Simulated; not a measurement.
Timings for Cr3Zn: PBE and r²SCAN

The system is a crystal of composition Cr3Zn. A relaxation of cell and atoms at the r²SCAN level (4 atoms, 6×6×6 k mesh) finished in 56 s, on 1 thread of a virtual AMD Turin (Zen 5). Every run below took under five minutes.

Starting cell: 4 atoms, space group Fm-3m, edges of 4.197 Å, angles of 60°, 13.07 Å³ per atom. Relaxations of cell and atoms, computed with an electronic-structure code. Further output: populations. Settings: spin-polarised.

Method  Basis        k mesh    Relaxed volume (Å³/atom)  Gap (eV)  Net moment (μB)  Wall time  Hardware
PBE     PAW, 420 eV  14×14×14  13.07                     none      3.42             1.8 min    1 thread, Intel Xeon Platinum 8259CL (Cascade Lake)
r²SCAN  PAW, 500 eV  6×6×6     13.79                     none      3.75             56 s       1 thread, virtual AMD Turin (Zen 5)

No cost ratio is given, since the runs differ in hardware and settings.

The r²SCAN run was launched with:
    dft run input.yaml --threads 1 --pin off --max-ram 3072MiB --backend cpu --events-out ev --progress --plain --runs-dir out

Each time is the wall time of a single run on a host shared with other jobs, which makes it rough. The program was a development build of December 2026, and later builds may differ in speed. With spin, its times can include a search for a lower state. Some runs may not have reached the lowest state. The results hold for the settings shown, and need not be converged.
